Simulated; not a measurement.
# SiSeClF: results and run times by method

SiSeClF (SMILES F[Si](Cl)=[Se]) has 4 atoms, and is taken here as neutral and with spin multiplicity 1. A run at the CCSD(T)/def2-TZVPP level (163 basis functions) took 9.3 s, on 2 threads of an Intel Xeon 6975P-C (Granite Rapids). Every run below took under ten seconds.

Neighbour distances: Si–Se 2.05 Å, Si–Cl 2.03 Å, Si–F 1.61 Å. Single points, run with an electronic-structure code. Hardware for each run: 2 threads of an Intel Xeon 6975P-C (Granite Rapids).
- PBE0 (def2-TZVPD, 186 functions; also forces): 3.6 s; energy −3250.64153 hartree, HOMO–LUMO gap 5.44 eV, dipole 1.17 D
- CCSD(T) (def2-TZVPP, 163 functions; 20 frozen orbitals): 9.3 s; energy −3248.77420 hartree, correlation energy −0.85792 hartree

No cost ratio is given, since the runs differ in settings.

Another geometry was used too. Neighbour distances: Si–Se 2.08 Å, Si–Cl 1.98 Å, Si–F 1.60 Å. Single point, run with an electronic-structure code. Settings: def2-SVP (82 functions); no search from other starts. r²SCAN-D4 took 0.66 s on 2 threads of an Intel Xeon 6975P-C (Granite Rapids). Result: energy −3250.50367 hartree, HOMO–LUMO gap 3.88 eV.

The CCSD(T)/def2-TZVPP run was launched with `dft run input.yaml --threads 2 --pin off --max-ram 4350MiB --events-out events.jsonl --progress --plain --runs-dir runs`.

Each time is the wall time of a single run on a shared host, where other jobs can slow it. The program was a development build of December 2026, and later builds may differ in speed. Unless noted, its times include a search for a lower state from other starts. The results hold for the settings shown, and need not be converged.
